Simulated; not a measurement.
# How long does r²SCAN take for C5H5F2NO?

C5H5F2NO (SMILES CNC(=O)C#CC(F)F) has 14 atoms, and is taken here as neutral and with spin multiplicity 1. A run at the r²SCAN-D4/def2-SVP level (151 basis functions) needed 1.7 s, on 4 threads of an Arm Neoverse V2. Every run below took under ten seconds.

Neighbour distances include: C–F 1.36 Å, C–O 1.21 Å, C–N 1.35 to 1.44 Å, C–C 1.20 to 1.46 Å. Single points, computed with an electronic-structure code. Each run used 4 threads of an Arm Neoverse V2.

| Method | Basis | Energy (hartree) | Wall time | Notes |
| --- | --- | --- | --- | --- |
| r²SCAN-D4 | def2-SVP (151 functions) | −522.47777 | 1.7 s | no search from other starts |
| HF | STO-3G (50 functions) | −513.47760 | 0.18 s |  |

No ratio is drawn from the two times, since the runs differ in settings.

The r²SCAN-D4/def2-SVP run was launched with `dft run input.yaml --threads 4 --pin off --max-ram 7830MiB --events-out events.jsonl --progress --plain --runs-dir runs`.

Each time is the wall time of a single run on a host shared with other jobs, which makes it rough. The program was a development build of December 2026, and later builds may differ in speed. Unless noted, its times include a search for a lower state from other starts. The results hold for the settings shown, and need not be converged.
